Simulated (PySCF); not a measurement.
C7H7NO2: results and run times by method

C7H7NO2 (SMILES O=COCc1ccccn1) has 17 atoms, and is taken here as neutral and with spin multiplicity 1. A TDDFT calculation at the B3LYP/def2-SVPD level (262 basis functions) finished in 2.2 min in PySCF, on 1 thread of an Intel Xeon at 2.5 GHz. Every run below took under five minutes.

Neighbour distances: C–O 1.20 to 1.43 Å, C–N 1.33 Å, C–C 1.39 to 1.51 Å, C–H 1.09 to 1.11 Å. TDDFT calculation with polarisability, run with PySCF 2.14.0 (with in-house routines). Settings: def2-SVPD (262 functions); density fitting; continuum solvent, water. B3LYP (6 singlets) took 2.2 min on 1 thread of an Intel Xeon at 2.5 GHz. Result: lowest singlet excitation 4.99 eV, HOMO–LUMO gap 6.26 eV.

The geometry is the same as above. NMR calculation, computed with PySCF 2.14.0 (with in-house routines). Settings: pcSseg-1 (205 functions); density fitting; continuum solvent, water. PBE0 took 86 s on 1 thread of an Intel Xeon at 2.5 GHz. Result: mean C shielding 46.8 ppm, mean H shielding 23.86 ppm, HOMO–LUMO gap 6.73 eV.

Times are wall-clock times, each measured once on a host shared with other jobs, which makes it rough. The results hold for the settings shown, and need not be converged.
